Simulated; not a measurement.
# How long does full CI take for SnH?

SnH has 2 atoms, and is taken here with a charge of −1 and with spin multiplicity 5, which need not be its ground state. A run at the full CI/def2-SVPD level (40 basis functions) finished in 73 s, on 1 thread of an Arm Neoverse V2. Every run below took under five minutes.

Neighbour distances: Sn–H 1.81 Å. Single points, run with an electronic-structure code. Settings: core potential.

| Method | Basis | Energy (hartree) | Correlation energy (hartree) | Wall time | Hardware | Notes |
| --- | --- | --- | --- | --- | --- | --- |
| PBE | def2-SVPD (40 functions) | −214.73271 | – | 0.81 s | 1 thread, Arm Neoverse V2 | unrestricted |
| B97M-V | def2-SVPD (40 functions) | −214.72455 | – | 3.8 s | 1 thread, Arm Neoverse V2 | unrestricted |
| r²SCAN | def2-SVPD (40 functions) | −214.81989 | – | 2.3 s | 1 thread, Arm Neoverse V2 | unrestricted |
| HF | def2-SVPD (40 functions) | −213.79478 | – | 0.63 s | 1 thread, Arm Neoverse V2 | unrestricted |
| B3LYP | def2-SVPD (40 functions) | −214.80674 | – | 1.8 s | 1 thread, Arm Neoverse V2 | unrestricted |
| PBE0 | def2-SVPD (40 functions) | −214.74297 | – | 1.8 s | 1 thread, Arm Neoverse V2 | unrestricted |
| ωB97M-V | def2-SVPD (40 functions) | −214.67277 | – | 5.5 s | 1 thread, Arm Neoverse V2 | unrestricted |
| B2PLYP | def2-SVPD (40 functions) | −214.44491 | – | 1.4 s | 1 thread, Arm Neoverse V2 | 9 frozen orbitals; unrestricted |
| RPA@PBE | def2-SVPD (40 functions) | −213.91045 | −0.13067 | 1.4 s | 1 thread, Arm Neoverse V2 | 9 frozen orbitals; unrestricted |
| SC-NEVPT2(4,9) | def2-mTZVP (39 functions) | −213.83799 | – | 3.7 s | 1 thread, Arm Neoverse V2 | frozen core; restricted open-shell |
| CCSD(T) | def2-SVPD (40 functions) | −213.86751 | −0.07273 | 1.8 s | 1 thread, Arm Neoverse V2 | 9 frozen orbitals; unrestricted |
| CCSD(T) | def2-TZVPD (65 functions) | −213.88934 | −0.08188 | 10 s | 1 thread, AMD EPYC 7R13 (Zen 3) | 9 frozen orbitals; unrestricted; also forces |
| CCSDT | def2-SVPD (40 functions) | −213.86807 | −0.07336 | 1.8 s | 1 thread, Arm Neoverse V2 | 9 frozen orbitals; unrestricted; density fitting |
| CCSDT(Q) | def2-SVPD (40 functions) | −213.86823 | −0.07345 | 4.5 s | 1 thread, Arm Neoverse V2 | 9 frozen orbitals; unrestricted |
| CCSDT(Q) | def2-TZVPD (65 functions) | −213.89025 | −0.08279 | 10 s | 1 × NVIDIA H100 + 2 threads, AMD EPYC 7R13 (Zen 3) | 9 frozen orbitals; unrestricted |
| full CI | def2-SVPD (40 functions) | −213.86703 | – | 73 s | 1 thread, Arm Neoverse V2 | 9 frozen orbitals; restricted open-shell |

No ratio to PBE/def2-SVPD is drawn for the higher levels, because of different hardware or settings or searches for a lower state. The highest filled level lies above zero in at least one run, where the extra charge is then held only by the finite basis. CCSDT(Q)/def2-TZVPD lies 0.91 millihartree below CCSD(T)/def2-TZVPD. The T1 diagnostic reaches 0.060, so coupled cluster is less dependable here than usual.

The full CI/def2-SVPD run was launched with `dft run in.yaml --threads 1 --pin off --events-out ev --progress --plain --max-ram 2393MiB`.

Each time is the wall time of a single run on a shared host, where other jobs can slow it. Other jobs may have used the GPU too. The program was a development build of December 2026, and later builds may differ in speed. Unless noted, its times include a search for a lower state from other starts. Results belong to these settings; their convergence is not shown here.
